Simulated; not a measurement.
# How long does PBE0 take for C7H10CuNO2?

C7H10CuNO2 has 21 atoms, and is taken here with a charge of +1 and with spin multiplicity 2. A run at the PBE0-D4/def2-TZVP level (415 basis functions) finished in 48 s, on 4 threads of an Intel Xeon at 2.6 GHz. Every run below took under a minute.

Neighbour distances include: Cu–O 1.95 Å, Cu–C 1.78 Å, C–O 1.27 Å, C–N 1.18 to 1.41 Å. Single points, run with an electronic-structure code. Settings: def2-TZVP (415 functions); unrestricted; no search from other starts. Each one ran with 4 threads of an Intel Xeon at 2.6 GHz.
- PBE-D4 (started from an earlier run): 14 s; energy −2117.66290 hartree
- PBE0-D4: 48 s; energy −2117.65747 hartree
- r²SCANh-D4 (started from an earlier run): 33 s; energy −2118.13612 hartree

No ratio to PBE-D4 is drawn for PBE0-D4 or r²SCANh-D4, because of different settings or a start from an earlier run.

The PBE0-D4 run was launched with `dft run in.yaml --threads 4 --pin off --events-out ev --progress --plain --max-ram 6963MiB`.

Times are wall-clock times, each measured once on a shared host, where other jobs can slow it. The program was a development build of December 2026, and later builds may differ in speed. Results belong to these settings; their convergence is not shown here.
